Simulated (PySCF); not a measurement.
Timings for C5H5F3O2: LDA and PBE0

C5H5F3O2 (SMILES FC(F)OC1=COCC1F) has 15 atoms, and is taken here as neutral and with spin multiplicity 1. An NMR calculation at the PBE0/pcSseg-1 level (195 basis functions) needed 17 s in PySCF, on 1 thread of an AMD EPYC 9B45 (Zen 5).

Neighbour distances: C–F 1.34 to 1.39 Å, C–O 1.35 to 1.43 Å, C–C 1.33 to 1.53 Å, C–H 1.07 to 1.10 Å. NMR calculations with field gradients, run with PySCF 2.14.0 (with in-house routines). Settings: pcSseg-1 (195 functions); density fitting. Each run used 1 thread of an AMD EPYC 9B45 (Zen 5).

Method  Mean C shielding (ppm)  Mean H shielding (ppm)  HOMO–LUMO gap (eV)  Wall time  Notes
LDA     59.7                    24.95                   4.41                11 s       continuum solvent, acetone; also a triplet excitation
PBE0    69.7                    25.84                   6.65                17 s

No ratio is drawn from the two times, since the runs differ in settings.

Times are wall-clock times, each measured once on a shared host, where other jobs can slow it. Results belong to these settings; their convergence is not shown here.
